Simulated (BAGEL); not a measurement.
What HF and B3LYP cost for C2H4NOSi

C2H4NOSi (SMILES N#CCO[SiH2-]) has 9 atoms, and is taken here with a charge of −1 and with spin multiplicity 1. A run at the B3LYP/6-31G* level (82 basis functions) took 8.4 s in BAGEL, on 1 thread of an Arm Neoverse V1.

Neighbour distances include: Si–O 1.76 Å, C–O 1.35 Å, C–N 1.15 Å, C–C 1.44 Å. Single points, run with BAGEL 1.2.2. Settings: 6-31G* (82 functions); density fitting with qzvpp-jkfit. Hardware for each run: 1 thread of an Arm Neoverse V1.

Method  Energy (hartree)  HOMO–LUMO gap (eV)  Wall time
HF      −496.26819        10.21               1.7 s
B3LYP   −498.07200        3.89                8.4 s
PBE0    −497.69151        4.27                8.4 s

No ratio to HF is drawn for B3LYP or PBE0, because of a very short run. The highest filled level lies above zero in at least one run, where the extra charge is then held only by the finite basis.

The B3LYP run was launched with:
    BAGEL_NUM_THREADS=1 BAGEL dft.json > dft.out

Each time is the wall time of a single run on a host shared with other jobs, which makes it rough. The results hold for the settings shown, and need not be converged.
